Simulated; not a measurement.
# Zr2Ni: results and run times by method

The system is a crystal of composition Zr2Ni. A relaxation of cell and atoms at the r²SCAN level (6 atoms, 10×10×10 k mesh) finished in 4.6 min, on 2 threads of an Arm Neoverse V2. Every run below took under five minutes.

Starting cell: 6 atoms, space group I4/mcm, edges of 5.291 Å, angles of 104.2°, 104.2° and 120.7°, 18.45 Å³ per atom. Relaxations of cell and atoms, computed with an electronic-structure code. Settings: a 10×10×10 k mesh; no spin polarisation. Each run used 2 threads of an Arm Neoverse V2.

| Method | Basis | Relaxed volume (Å³/atom) | Gap (eV) | Wall time |
| --- | --- | --- | --- | --- |
| LDA | PAW, 420 eV | 17.16 | none | 1.9 min |
| PBEsol | PAW, 420 eV | 17.68 | none | 2.0 min |
| r²SCAN | PAW, 500 eV | 18.29 | none | 4.6 min |

No ratio to LDA is drawn for r²SCAN, since the runs differ in settings.

The r²SCAN run was launched with `dft run input.yaml --threads 2 --pin off --max-ram 5120MiB --backend cpu --events-out ev --progress --plain --runs-dir out`.

Times are wall-clock times, each measured once on a host shared with other jobs, which makes it rough. The times of the program are those of a development build of December 2026. The results hold for the settings shown, and need not be converged.
